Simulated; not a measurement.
# How long does r²SCAN take for LuNi4In?

The system is a crystal of composition LuNi4In. A relaxation of cell and atoms at the r²SCAN level (6 atoms, 8×8×8 k mesh) took 37 s, on 8 threads of an Intel Xeon 6975P-C (Granite Rapids). Every run below took under a minute.

Starting cell: 6 atoms, space group F-43m, edges of 4.907 Å, angles of 60°, 13.93 Å³ per atom. Relaxations of cell and atoms, computed with an electronic-structure code. Further output: populations. Settings: an 8×8×8 k mesh; spin-polarised.
- PBE (plane waves to 420 eV with PAW; also fields on a grid): 45 s on 8 threads of an Arm Neoverse V2; relaxed volume 14.32 Å³/atom, no gap
- PBEsol (plane waves to 420 eV with PAW; also fields on a grid): 32 s on 8 threads of an Arm Neoverse V2; relaxed volume 13.62 Å³/atom, no gap
- r²SCAN (plane waves to 500 eV with PAW): 37 s on 8 threads of an Intel Xeon 6975P-C (Granite Rapids); relaxed volume 13.81 Å³/atom, no gap

No ratio to PBE is drawn for r²SCAN, since the runs differ in hardware and settings.

The r²SCAN run was launched with `dft run input.yaml --threads 8 --pin off --max-ram 14336MiB --backend cpu --events-out ev --progress --plain --runs-dir out`.

Times are wall-clock times, each measured once on a shared host, where other jobs can slow it. The program was a development build of December 2026, and later builds may differ in speed. Some runs may not have reached the lowest state. The results hold for the settings shown, and need not be converged.
